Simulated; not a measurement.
# The cost of calculations on AlPHCl

AlPHCl has 4 atoms, and is taken here with a charge of +1 and with spin multiplicity 2. A run at the CCSDT(Q)/cc-pVDZ level (59 basis functions) needed 2.8 min, on 1 thread of an Arm Neoverse V1.

Neighbour distances: Al–Cl 2.08 Å, Al–P 2.14 Å, P–H 1.44 Å. Single points, run with an electronic-structure code. Hardware for each run: 1 thread of an Arm Neoverse V1.

| Method | Basis | Energy (hartree) | Correlation energy (hartree) | Wall time | Notes |
| --- | --- | --- | --- | --- | --- |
| BLYP | cc-pVDZ (59 functions) | −1044.32403 | – | 2.0 s | unrestricted |
| PBE | cc-pVDZ (59 functions) | −1043.83987 | – | 2.1 s | unrestricted |
| r²SCAN | cc-pVDZ (59 functions) | −1044.24013 | – | 5.5 s | unrestricted |
| HF | cc-pVDZ (59 functions) | −1042.52313 | – | 0.82 s | unrestricted |
| B3LYP | cc-pVDZ (59 functions) | −1044.37513 | – | 2.9 s | unrestricted |
| PBE0 | cc-pVDZ (59 functions) | −1043.93044 | – | 3.1 s | unrestricted |
| ωB97M-V | cc-pVDZ (59 functions) | −1044.26835 | – | 14 s | unrestricted |
| B2PLYP | cc-pVDZ (59 functions) | −1043.92993 | – | 3.4 s | 15 frozen orbitals; unrestricted |
| MP2 | cc-pVDZ (59 functions) | −1042.79468 | −0.27155 | 3.7 s | 15 frozen orbitals; unrestricted; also forces |
| RPA@PBE | cc-pVDZ (59 functions) | −1042.97825 | −0.48061 | 3.0 s | 15 frozen orbitals; unrestricted |
| CCSD(T) | cc-pVDZ (59 functions) | −1042.83989 | −0.31676 | 4.2 s | 15 frozen orbitals; unrestricted |
| CCSDT | STO-3G (28 functions) | −1031.05980 | −0.08051 | 1.0 s | 15 frozen orbitals; restricted open-shell |
| CCSDT(Q) | cc-pVDZ (59 functions) | −1042.84193 | −0.31879 | 2.8 min | 15 frozen orbitals; unrestricted |

No ratio to PBE/cc-pVDZ is drawn for the higher levels, because of different settings or searches for a lower state. CCSDT(Q)/cc-pVDZ lies 2.04 millihartree below CCSD(T)/cc-pVDZ.

The CCSDT(Q)/cc-pVDZ run was launched with `dft run in.yaml --threads 1 --pin off --events-out ev --progress --plain --max-ram 2393MiB`.

Each time is the wall time of a single run on a host shared with other jobs, which makes it rough. The times of the program are those of a development build of December 2026. Unless noted, its times include a search for a lower state from other starts. Results belong to these settings; their convergence is not shown here.
